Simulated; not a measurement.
# How long does CCSD(T) take for BAsH2?

BAsH2 has 4 atoms, and is taken here as neutral and with spin multiplicity 3, which need not be its ground state. A run at the CCSD(T)/def2-QZVPP level (206 basis functions) finished in 11 min, on 1 thread of an Arm Neoverse V2.

Neighbour distances: B–As 1.99 Å, As–H 1.53 Å, B–H 1.19 Å. Single points, run with an electronic-structure code.

| Method | Basis | Energy (hartree) | Correlation energy (hartree) | Wall time | Hardware | Notes |
| --- | --- | --- | --- | --- | --- | --- |
| BLYP | def2-QZVPP (206 functions) | −2261.89621 | – | 7.0 s | 1 thread, Arm Neoverse V2 | unrestricted |
| PBE | def2-QZVPP (206 functions) | −2261.47686 | – | 6.0 s | 1 thread, Arm Neoverse V2 | unrestricted |
| B97M-V | def2-QZVPP (206 functions) | −2261.45236 | – | 23 s | 1 thread, Arm Neoverse V2 | unrestricted |
| r²SCAN | def2-QZVPP (206 functions) | −2261.83165 | – | 14 s | 1 thread, Arm Neoverse V2 | unrestricted |
| HF | def2-QZVPP (206 functions) | −2260.01100 | – | 9.5 s | 1 thread, Arm Neoverse V2 | unrestricted |
| B3LYP | def2-QZVPP (206 functions) | −2261.90830 | – | 8.5 s | 1 thread, Arm Neoverse V2 | unrestricted |
| PBE0 | def2-QZVPP (206 functions) | −2261.54734 | – | 8.5 s | 1 thread, Arm Neoverse V2 | unrestricted |
| ωB97M-V | def2-QZVPP (206 functions) | −2261.70781 | – | 26 s | 1 thread, Arm Neoverse V2 | unrestricted |
| B2PLYP | def2-QZVPP (206 functions) | −2261.41611 | – | 17 s | 1 thread, Arm Neoverse V2 | 15 frozen orbitals; unrestricted |
| CCSD(T) | def2-TZVPP (107 functions) | −2260.19660 | −0.23665 | 9.5 s | 1 × NVIDIA H100 + 2 threads, AMD EPYC 7R13 (Zen 3) | 15 frozen orbitals; restricted open-shell |
| CCSD(T) | def2-QZVPP (206 functions) | −2260.25477 | −0.24874 | 11 min | 1 thread, Arm Neoverse V2 | 15 frozen orbitals; restricted open-shell |

No ratio to PBE/def2-QZVPP is drawn for the higher levels, because of different hardware or settings or searches for a lower state.

The CCSD(T)/def2-QZVPP run was launched with `dft run in.yaml --threads 1 --pin off --events-out ev --progress --plain --max-ram 2393MiB`.

Times are wall-clock times, each measured once on a host shared with other jobs, which makes it rough. Other jobs may have used the GPU too. The program was a development build of December 2026, and later builds may differ in speed. Unless noted, its times include a search for a lower state from other starts. The results hold for the settings shown, and need not be converged.
